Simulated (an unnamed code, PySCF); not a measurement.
# Timings for C3H10GeSSi: r²SCAN and more

C3H10GeSSi (SMILES C=C([CH2][GeH3])S[SiH3]) has 16 atoms, and is taken here as neutral and with spin multiplicity 1.

Neighbour distances include: Ge–C 1.98 Å, Si–S 2.14 Å, C–S 1.79 Å, C–C 1.32 to 1.49 Å. Single points, run with the unnamed code. Each one ran with 4 threads of an Arm Neoverse V2.

| Method | Basis | Energy (hartree) | Wall time | Notes |
| --- | --- | --- | --- | --- |
| r²SCAN-D4 | def2-SVP (160 functions) | −2884.30343 | 2.8 s | no search from other starts |
| HF | STO-3G (61 functions) | −2848.57530 | 0.33 s |  |

No cost ratio is given, since the runs differ in settings.

Another geometry was used too. Neighbour distances include: Ge–C 1.98 Å, Si–S 2.15 Å, C–S 1.77 Å, C–C 1.32 to 1.49 Å. NMR calculation with field gradients, computed with PySCF 2.14.0 (with in-house routines). Settings: pcSseg-1 (190 functions); density fitting; PBE0. Result: mean C shielding 89.4 ppm, mean H shielding 27.78 ppm, HOMO–LUMO gap 6.51 eV.

The r²SCAN-D4/def2-SVP run was launched with `dft run input.yaml --threads 4 --pin off --max-ram 7830MiB --events-out events.jsonl --progress --plain --runs-dir runs`.

Times are wall-clock times, each measured once on a host shared with other jobs, which makes it rough. The times of the unnamed code are those of a development build of December 2026. Unless noted, its times include a search for a lower state from other starts. The results hold for the settings shown, and need not be converged.
